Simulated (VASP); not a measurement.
# How long does r²SCAN take for Li8F8?

The system is a slab of composition Li8F8. A run at the r²SCAN level (16 atoms, 4×4×1 k mesh) took 23 min in VASP, with 1 MPI rank on an Intel Xeon Platinum 8259CL (Cascade Lake).

Cell: 16 atoms, edges of 2.834, 2.834 and 27.027 Å, angles of 90°. Single points with forces and stress, run with VASP 6.6.1. Settings: plane waves to 520 eV with PAW (F, Li_sv); no spin polarisation. Hardware for each run: 1 MPI rank on an Intel Xeon Platinum 8259CL (Cascade Lake).
- PBEsol (6×6×1 mesh): 14 min; gap 6.94 eV, largest force 0.014 eV/Å
- r²SCAN (4×4×1 mesh; also fields on a grid): 23 min; gap 7.72 eV, largest force 0.072 eV/Å

No cost ratio is given, since the runs differ in settings. The time of r²SCAN includes a first step with PBE, which took 6.0 min.

Each step of the r²SCAN run was launched with `mpirun -np 1 vasp_std > vasp.out`.

Each time is the wall time of a single run on a shared host, where other jobs can slow it. Gaps lie between the cell's highest filled and lowest empty level on the k mesh. Results belong to these settings; their convergence is not shown here.
